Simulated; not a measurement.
CH6BSi at 4 levels of theory: results, times and hardware

CH6BSi has 9 atoms, and is taken here as neutral and with spin multiplicity 2. A run at the CCSD(T)/def2-SVP level (76 basis functions) finished in 7.2 s, on 1 thread of an Arm Neoverse V1. Every run below took under ten seconds.

Neighbour distances include: Si–C 1.89 Å, B–Si 2.26 Å, B–C 1.56 Å, Si–H 1.48 Å. Single points, computed with an electronic-structure code. Settings: unrestricted. Hardware for each run: 1 thread of an Arm Neoverse V1.

Method   Basis                       Energy (hartree)  Correlation energy (hartree)  Wall time  Notes
MP2      def2-TZVPP (188 functions)  −355.34362        −0.39794                      5.1 s      7 frozen orbitals
CCSD(T)  def2-SVP (76 functions)     −355.15648        −0.38440                      7.2 s      7 frozen orbitals

No ratio is drawn from the two times, since the runs differ in settings.

Another geometry was used too. Neighbour distances include: Si–C 1.84 Å, B–Si 2.19 Å, B–C 1.54 Å, Si–H 1.48 Å. Single point, computed with an electronic-structure code. Settings: def2-TZVPD (171 functions); unrestricted; no search from other starts. PBE0 took 8.7 s on 1 thread of an Intel Xeon at 2.5 GHz (Skylake/Cascade Lake). Result: energy −355.76779 hartree.

Another geometry was used too. Neighbour distances include: Si–C 1.89 Å, B–Si 2.16 Å, B–C 1.57 Å, Si–H 1.46 Å. Single point, run with an electronic-structure code. Settings: def2-SVP (76 functions); unrestricted; no search from other starts. r²SCAN-D4 took 3.3 s on 1 thread of an Arm Neoverse V1. Result: energy −355.77195 hartree.

The CCSD(T)/def2-SVP run was launched with:
    dft run input.yaml --threads 1 --pin off --max-ram 2610MiB --events-out events.jsonl --progress --plain --runs-dir runs

Each time is the wall time of a single run on a host shared with other jobs, which makes it rough. The program was a development build of December 2026, and later builds may differ in speed. Unless noted, its times include a search for a lower state from other starts. Results belong to these settings; their convergence is not shown here.
